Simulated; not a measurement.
# CaY at 2 levels of theory: results, times and hardware

The system is a crystal of composition CaY. A relaxation of cell and atoms at the r²SCAN level (2 atoms, 14×14×14 k mesh) took 51 s, on 1 thread of an Arm Neoverse V2. Every run below took under a minute.

Starting cell: 2 atoms, space group Fm-3m, edges of 4.675 Å, angles of 60°, 36.12 Å³ per atom. Relaxations of cell and atoms, computed with an electronic-structure code. Settings: a 14×14×14 k mesh; no spin polarisation.
- PBE (plane waves to 420 eV with PAW): 26 s on 1 thread of an Arm Neoverse V1; relaxed volume 38.21 Å³/atom, no gap
- r²SCAN (plane waves to 500 eV with PAW): 51 s on 1 thread of an Arm Neoverse V2; relaxed volume 37.69 Å³/atom, no gap

No ratio is drawn from the two times, since the runs differ in hardware and settings.

The r²SCAN run was launched with `dft run input.yaml --threads 1 --pin off --max-ram 3072MiB --backend cpu --events-out ev --progress --plain --runs-dir out`.

Each time is the wall time of a single run on a host shared with other jobs, which makes it rough. The program was a development build of December 2026, and later builds may differ in speed. Results belong to these settings; their convergence is not shown here.
